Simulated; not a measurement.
# What LDA and CCSD(T) cost for C2H9GaSeSi

C2H9GaSeSi (SMILES C[SiH2][Se][GaH][CH3]) has 14 atoms, and is taken here as neutral and with spin multiplicity 1. A run at the CCSD(T)/def2-SVP level (155 basis functions) needed 40 s, on 4 threads of an Arm Neoverse V2. Every run below took under a minute.

Neighbour distances include: Ga–Se 2.33 Å, Si–Se 2.28 Å, Ga–C 1.96 Å, Si–C 1.87 Å. Single points, run with an electronic-structure code. Each run used 4 threads of an Arm Neoverse V2.

| Method | Basis | Energy (hartree) | Correlation energy (hartree) | HOMO–LUMO gap (eV) | Dipole (D) | Wall time | Notes |
| --- | --- | --- | --- | --- | --- | --- | --- |
| LDA | def2-TZVPP (326 functions) | −4689.23966 | – | 3.87 | – | 2.5 s |  |
| BLYP-D4 | def2-TZVPP (326 functions) | −4697.71229 | – | 3.89 | – | 4.5 s |  |
| B97M-V | def2-TZVPP (326 functions) | −4696.76941 | – | 4.38 | – | 20 s |  |
| r²SCAN-D4 | def2-TZVPP (326 functions) | −4697.55117 | – | 4.47 | 2.25 | 11 s | also forces |
| BHLYP-D4 | def2-TZVPP (326 functions) | −4697.57302 | – | 7.47 | – | 9.0 s |  |
| HSE06-D4 | def2-TZVPP (326 functions) | −4696.88620 | – | 5.05 | – | 9.0 s |  |
| PBE0-D4 | def2-TZVPP (326 functions) | −4696.89653 | – | 5.80 | – | 8.5 s |  |
| B2PLYP | def2-TZVPP (326 functions) | −4696.69781 | – | – | – | 14 s | 25 frozen orbitals |
| MP2 | def2-TZVPP (326 functions) | −4694.11097 | −0.98857 | – | – | 9.5 s | 25 frozen orbitals |
| RPA@PBE | def2-TZVPP (326 functions) | −4694.67026 | −1.63146 | – | – | 12 s | 25 frozen orbitals |
| CCSD(T) | def2-SVP (155 functions) | −4693.30057 | −0.91683 | – | – | 40 s | 25 frozen orbitals |

At the same numerical settings on the same kind of machine, B2PLYP/def2-TZVPP took about 5.6 times as long as LDA/def2-TZVPP, MP2/def2-TZVPP about 3.8 times and RPA@PBE/def2-TZVPP about 4.6 times. No ratio to LDA/def2-TZVPP is drawn for r²SCAN-D4/def2-TZVPP or CCSD(T)/def2-SVP, since the runs differ in settings.

The CCSD(T)/def2-SVP run was launched with `dft run in.yaml --threads 4 --pin off --events-out ev --progress --plain --max-ram 10444MiB`.

Times are wall-clock times, each measured once on a host shared with other jobs, which makes it rough. The program was a development build of December 2026, and later builds may differ in speed. Unless noted, its times include a search for a lower state from other starts. The results hold for the settings shown, and need not be converged.
